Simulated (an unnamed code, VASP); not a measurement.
Timings for TlBr: PBE, HSE06 and more

The system is a slab of composition TlBr. A run at the HSE06 level (2 atoms, 6×6×1 k mesh) finished in 52 s in the unnamed code, on one NVIDIA H100 GPU and 2 threads of an AMD EPYC 7R13 (Zen 3).

Cell: 2 atoms, edges of 4.360, 4.360 and 24.600 Å, angles of 90°, 90° and 120°. Single points with forces, stress and bands on a path, run with the unnamed code. Settings: no spin polarisation.

Method  Basis        k mesh   Gap (eV)  Largest force (eV/Å)  Wall time  Hardware                                            Notes
PBE     PAW, 420 eV  12×12×1  3.06      0.090                 7.8 s      2 threads, AMD EPYC 7R13 (Zen 3)
r²SCAN  PAW, 500 eV  12×12×1  3.59      0.001                 13 s       2 threads, AMD EPYC 7R13 (Zen 3)
HF      PAW, 420 eV  6×6×1    8.17      0.355                 80 s       1 × NVIDIA H100 + 2 threads, AMD EPYC 7R13 (Zen 3)  also fields on a grid
HSE06   PAW, 420 eV  6×6×1    3.86      0.021                 52 s       1 × NVIDIA H100 + 2 threads, AMD EPYC 7R13 (Zen 3)
PBE0    PAW, 420 eV  6×6×1    4.55      0.024                 76 s       1 × NVIDIA H100 + 2 threads, AMD EPYC 7R13 (Zen 3)

No ratio to PBE is drawn for r²SCAN, HSE06 or PBE0, since the runs differ in hardware or settings.

Another structure of this composition, at the start: 2 atoms, edges of 5.210, 5.210 and 24.600 Å, angles of 90°, 90° and 120°. Relaxations of the atoms and part of the cell, run with the unnamed code. Settings: a 6×6×1 k mesh; no spin polarisation. Hardware for each run: one NVIDIA H100 GPU and 2 threads of an AMD EPYC 7R13 (Zen 3).

Method  Basis        Gap (eV)  Wall time  Notes
PBEsol  PAW, 420 eV  3.09      72 s
r²SCAN  PAW, 500 eV  3.60      65 s       also fields on a grid

No cost ratio is given, since the runs differ in settings.

Cell: 2 atoms, edges of 4.360, 4.360 and 24.600 Å, angles of 90°, 90° and 120°. Single points with forces and stress, computed with VASP 6.6.1. Settings: no spin polarisation.

Method  Basis                   k mesh   Gap (eV)  Largest force (eV/Å)  Hardware                                                 Notes
PBE     PAW (Br, Tl_d), 400 eV  12×12×1  3.06      0.094                 1 MPI rank, Intel Xeon Platinum 8481C (Sapphire Rapids)
r²SCAN  PAW (Br, Tl_d), 440 eV  12×12×1  3.58      0.007                 1 MPI rank, Intel Xeon Platinum 8481C (Sapphire Rapids)  also fields on a grid
PBE0    PAW (Br, Tl_d), 400 eV  6×6×1    4.55      0.011                 1 MPI rank, AMD EPYC (Zen 5)                             also fields on a grid

The starting cell is the same as just above. Relaxation of the atoms and part of the cell, computed with the unnamed code. Settings: plane waves to 420 eV with PAW; a 6×6×1 k mesh; no spin polarisation. HSE06 took 5.8 min on one NVIDIA H100 GPU and 2 threads of an AMD EPYC 7R13 (Zen 3). Result: gap 3.76 eV.

Each step of the PBE0 (VASP) run was launched with:
    mpirun -np 1 vasp_std > vasp.out

Each time is the wall time of a single run on a shared host, where other jobs can slow it. Other jobs may have used the GPU too. The times of the unnamed code are those of a development build of December 2026. Gaps lie between the cell's highest filled and lowest empty level on the k mesh. The results hold for the settings shown, and need not be converged.
